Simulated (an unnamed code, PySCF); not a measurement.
# The cost of calculations on C6H5NP2

C6H5NP2 (SMILES Cc1cpcpc1C#N) has 14 atoms, and is taken here as neutral and with spin multiplicity 1. A run at the CCSD(T)/def2-SVP level (159 basis functions) needed 51 s in the unnamed code, on 4 threads of an Arm Neoverse V1. Every run below took under five minutes.

Neighbour distances: C–P 1.73 to 1.77 Å, C–N 1.17 Å, C–C 1.40 to 1.51 Å, C–H 1.10 Å. Single points, run with the unnamed code. Hardware for each run: 4 threads of an Arm Neoverse V1.

| Method | Basis | Energy (hartree) | Correlation energy (hartree) | Wall time | Notes |
| --- | --- | --- | --- | --- | --- |
| MP2 | def2-TZVPP (371 functions) | −967.55469 | −1.43012 | 17 s | 17 frozen orbitals |
| CCSD(T) | def2-SVP (159 functions) | −966.84754 | −1.27705 | 51 s | 17 frozen orbitals |

No ratio is drawn from the two times, since the runs differ in settings.

Another geometry was used too. Neighbour distances: C–P 1.73 to 1.75 Å, C–N 1.15 Å, C–C 1.38 to 1.50 Å, C–H 1.08 to 1.09 Å. NMR calculation with field gradients, a triplet excitation and fields on a grid, computed with PySCF 2.14.0 (with in-house routines). Settings: pcSseg-1 (192 functions); density fitting; PBE0. Result: mean C shielding 52.1 ppm, mean H shielding 25.86 ppm, HOMO–LUMO gap 4.75 eV.

Another geometry was used too. Neighbour distances: C–P 1.73 to 1.75 Å, C–N 1.15 Å, C–C 1.38 to 1.50 Å, C–H 1.09 Å. Single point, computed with the unnamed code. Settings: def2-SVP (159 functions); no search from other starts. r²SCAN-D4 took 2.7 s on 4 threads of an Arm Neoverse V1. Result: energy −968.43106 hartree.

The CCSD(T)/def2-SVP run was launched with `dft run input.yaml --threads 4 --pin off --max-ram 7830MiB --events-out events.jsonl --progress --plain --runs-dir runs`.

Each time is the wall time of a single run on a host shared with other jobs, which makes it rough. The unnamed code was a development build of December 2026, and later builds may differ in speed. Unless noted, its times include a search for a lower state from other starts. Results belong to these settings; their convergence is not shown here.
